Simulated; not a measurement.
# What PBE and r²SCAN cost for LaSiI

The system is a crystal of composition LaSiI. A relaxation of cell and atoms at the r²SCAN level (6 atoms, 9×9×4 k mesh) finished in 42 s, on 8 threads of an Arm Neoverse V2. Every run below took under a minute.

Starting cell: 6 atoms, space group P-3m1, edges of 4.255, 4.255 and 12.149 Å, angles of 90°, 90° and 120°, 31.75 Å³ per atom. Relaxations of cell and atoms, run with an electronic-structure code. Further output: fields on a grid. Settings: a 9×9×4 k mesh; no spin polarisation.

| Method | Basis | Relaxed volume (Å³/atom) | Gap (eV) | Wall time | Hardware |
| --- | --- | --- | --- | --- | --- |
| PBE | PAW, 420 eV | 33.14 | none | 41 s | 8 threads, Intel Xeon Platinum 8259CL (Cascade Lake) |
| PBEsol | PAW, 420 eV | 29.96 | none | 24 s | 8 threads, Intel Xeon Platinum 8259CL (Cascade Lake) |
| r²SCAN | PAW, 500 eV | 31.68 | none | 42 s | 8 threads, Arm Neoverse V2 |

No ratio to PBE is drawn for r²SCAN, since the runs differ in hardware and settings.

The r²SCAN run was launched with `dft run input.yaml --threads 8 --pin off --max-ram 14336MiB --backend cpu --events-out ev --progress --plain --runs-dir out`.

Each time is the wall time of a single run on a host shared with other jobs, which makes it rough. The program was a development build of December 2026, and later builds may differ in speed. Results belong to these settings; their convergence is not shown here.
